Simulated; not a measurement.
# How long does r²SCAN take for ZnSnSiH4O?

ZnSnSiH4O has 8 atoms, and is taken here as neutral and with spin multiplicity 1. A run at the r²SCAN-D4/def2-SVP level (109 basis functions) took 3.3 s, on 2 threads of an Arm Neoverse V2. Every run below took under a minute.

Neighbour distances include: Sn–Si 2.54 Å, Sn–O 2.50 Å, Zn–O 2.08 Å, Si–O 1.57 Å. Single points, computed with an electronic-structure code. Each run used 2 threads of an Arm Neoverse V2.

| Method | Basis | Energy (hartree) | HOMO–LUMO gap (eV) | Wall time | Notes |
| --- | --- | --- | --- | --- | --- |
| r²SCAN-D4 | def2-SVP (109 functions) | −2360.35605 | 1.92 | 3.3 s | no search from other starts; core potential |
| HF | STO-3G (63 functions) | −8082.14273 | – | 9.9 s |  |

No cost ratio is given, since the runs differ in settings.

The r²SCAN-D4/def2-SVP run was launched with `dft run input.yaml --threads 2 --pin off --max-ram 4350MiB --events-out events.jsonl --progress --plain --runs-dir runs`.

Times are wall-clock times, each measured once on a host shared with other jobs, which makes it rough. The times of the program are those of a development build of December 2026. Unless noted, its times include a search for a lower state from other starts. The results hold for the settings shown, and need not be converged.
